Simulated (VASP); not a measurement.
# The cost of calculations on ThO

The system is a crystal of composition ThO. A run at the HSE06 level (2 atoms, 6×6×6 k mesh) finished in 30 min in VASP, with 1 MPI rank on an AMD EPYC 7R13 (Zen 3).

Cell: 2 atoms, space group Pm-3m, edges of 3.215 Å, angles of 90°, 16.62 Å³ per atom. Single point, computed with VASP 6.6.1. Settings: plane waves to 520 eV with PAW (O, Th); a 6×6×6 k mesh; no spin polarisation. HSE06 took 30 min with 1 MPI rank on an AMD EPYC 7R13 (Zen 3). Result: no gap, pressure −1.0 GPa.

The time of HSE06 includes a first step with PBE, which took 11 s.

Another cell: 2 atoms, edges of 3.261, 3.276 and 3.231 Å, angles of 89.7°, 90.1° and 89.4°, 17.25 Å³ per atom. Single point with forces and stress, run with VASP 6.6.1. Settings: plane waves to 600 eV with PAW (O, Th); a 12×12×12 k mesh; no spin polarisation. PBE took 5.9 min with 1 MPI rank on an Intel Xeon Platinum 8559C (Emerald Rapids). Result: no gap, pressure −3.1 GPa, largest force 0.099 eV/Å.

Each step of the HSE06 run was launched with `mpirun -np 1 vasp_std > vasp.out`.

Each time is the wall time of a single run on a host shared with other jobs, which makes it rough. The results hold for the settings shown, and need not be converged.
